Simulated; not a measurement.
# InBNH2ClF at 2 levels of theory: results, times and hardware

InBNH2ClF (SMILES N[B]F.[Cl][In]) has 7 atoms, and is taken here as neutral and with spin multiplicity 2. A run at the r²SCAN-D4/def2-SVP level (96 basis functions) needed 1.6 s, on 2 threads of an Intel Xeon 6975P-C (Granite Rapids). Every run below took under ten seconds.

Neighbour distances: In–Cl 2.49 Å, B–F 1.38 Å, B–N 1.36 Å, N–H 1.00 to 1.03 Å. No bond of normal length joins BNH2F and InCl, which come within 2.23 Å. Single points, computed with an electronic-structure code. Settings: unrestricted. Each run used 2 threads of an Intel Xeon 6975P-C (Granite Rapids).
- r²SCAN-D4 (def2-SVP, 96 functions; no search from other starts; core potential): 1.6 s; energy −830.76782 hartree
- HF (STO-3G, 53 functions): 1.1 s; energy −6314.85441 hartree

No ratio is drawn from the two times, since the runs differ in settings.

The r²SCAN-D4/def2-SVP run was launched with `dft run input.yaml --threads 2 --pin off --max-ram 4350MiB --events-out events.jsonl --progress --plain --runs-dir runs`.

Each time is the wall time of a single run on a shared host, where other jobs can slow it. The times of the program are those of a development build of December 2026. Unless noted, its times include a search for a lower state from other starts. Results belong to these settings; their convergence is not shown here.
